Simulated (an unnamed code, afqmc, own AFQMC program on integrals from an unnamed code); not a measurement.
# HBr2: results and run times by method

HBr2 has 3 atoms, and is taken here as neutral and with spin multiplicity 2. A run at the CCSDT(Q)/cc-pVTZ level (100 basis functions) needed 25 s in the unnamed code, on one NVIDIA H100 GPU and 2 threads of an AMD EPYC 7R13 (Zen 3).

Neighbour distances: Br–H 1.49 Å. No bond of normal length joins HBr and Br, which come within 1.93 Å. The geometry need not be a minimum. Single points, run with the unnamed code.

| Method | Basis | Energy (hartree) | Correlation energy (hartree) | Wall time | Hardware | Notes |
| --- | --- | --- | --- | --- | --- | --- |
| LDA | cc-pVTZ (100 functions) | −5141.82629 | – | 7.5 s | 1 thread, AMD EPYC 7R13 (Zen 3) | unrestricted |
| PBE | cc-pVTZ (100 functions) | −5148.18613 | – | 16 s | 1 thread, AMD EPYC 7R13 (Zen 3) | unrestricted |
| r²SCAN | cc-pVTZ (100 functions) | −5148.92511 | – | 59 s | 1 thread, AMD EPYC 7R13 (Zen 3) | unrestricted |
| HF | cc-pVTZ (100 functions) | −5145.47206 | – | 7.0 s | 1 thread, AMD EPYC 7R13 (Zen 3) | unrestricted |
| B3LYP | cc-pVTZ (100 functions) | −5149.01916 | – | 17 s | 1 thread, AMD EPYC 7R13 (Zen 3) | unrestricted |
| PBE0 | cc-pVTZ (100 functions) | −5148.35971 | – | 16 s | 1 thread, AMD EPYC 7R13 (Zen 3) | unrestricted |
| ωB97M-V | cc-pVTZ (100 functions) | −5148.66251 | – | 26 s | 1 thread, AMD EPYC 7R13 (Zen 3) | unrestricted |
| B2PLYP | cc-pVTZ (100 functions) | −5148.11933 | – | 17 s | 1 thread, AMD EPYC 7R13 (Zen 3) | 28 frozen orbitals; unrestricted |
| RPA@PBE | cc-pVTZ (100 functions) | −5146.00623 | −0.59974 | 23 s | 1 thread, AMD EPYC 7R13 (Zen 3) | 28 frozen orbitals; unrestricted |
| MRCISD+Q(3,3) | cc-pVTZ (100 functions) | −5145.83388 | – | 5.5 s | 1 × NVIDIA H100 + 2 threads, AMD EPYC 7R13 (Zen 3) | frozen core; restricted open-shell |
| CCSD(T) | cc-pVTZ (100 functions) | −5145.84074 | −0.36868 | 31 s | 1 thread, AMD EPYC 7R13 (Zen 3) | 28 frozen orbitals; unrestricted |
| CCSDT | cc-pVDZ (59 functions) | −5145.57704 | −0.26544 | 26 s | 1 thread, Arm Neoverse V1 | 28 frozen orbitals; restricted open-shell |
| CCSDT(Q) | cc-pVTZ (100 functions) | −5145.84233 | −0.37027 | 25 s | 1 × NVIDIA H100 + 2 threads, AMD EPYC 7R13 (Zen 3) | 28 frozen orbitals; unrestricted |

No ratio to PBE/cc-pVTZ is drawn for the higher levels, because of different hardware or settings or searches for a lower state. CCSDT(Q)/cc-pVTZ lies 1.59 millihartree below CCSD(T)/cc-pVTZ.

Another geometry was used too. Neighbour distances: Br–H 1.66 to 1.75 Å. The geometry need not be a minimum. Single point, computed with afqmc (an in-house AFQMC program). Settings: cc-pVTZ (100 functions); unrestricted; 15 correlated electrons; integrals made beforehand; AFQMC/HF (phaseless, with the HF trial state; statistical error 1.09 millihartree) on one NVIDIA H100 GPU and 2 threads of an AMD EPYC 7R13 (Zen 3). Result: energy −5145.83077 hartree.

Another geometry was used too. Neighbour distances: Br–H 1.69 to 1.73 Å. The geometry need not be a minimum. Single points, computed with the unnamed code. Settings: unrestricted. Hardware for each run: 1 thread of an Arm Neoverse V1.

| Method | Basis | Energy (hartree) | Correlation energy (hartree) | Wall time | Notes |
| --- | --- | --- | --- | --- | --- |
| PBE | cc-pVDZ (59 functions) | −5148.03826 | – | 11 s |  |
| MP2 | 6-31G* (72 functions) | −5144.95769 | −0.22036 | 7.0 s | 28 frozen orbitals; also forces |

The CCSDT(Q)/cc-pVTZ run was launched with `dft run in.yaml --threads 2 --pin off --events-out ev --progress --plain --max-ram 16896MiB --backend cuda --devices 0, --max-vram 18GiB`.

Each time is the wall time of a single run on a shared host, where other jobs can slow it. Other jobs may have used the GPU too. The unnamed code was a development build of December 2026, and later builds may differ in speed. Unless noted, its times include a search for a lower state from other starts. Results belong to these settings; their convergence is not shown here.
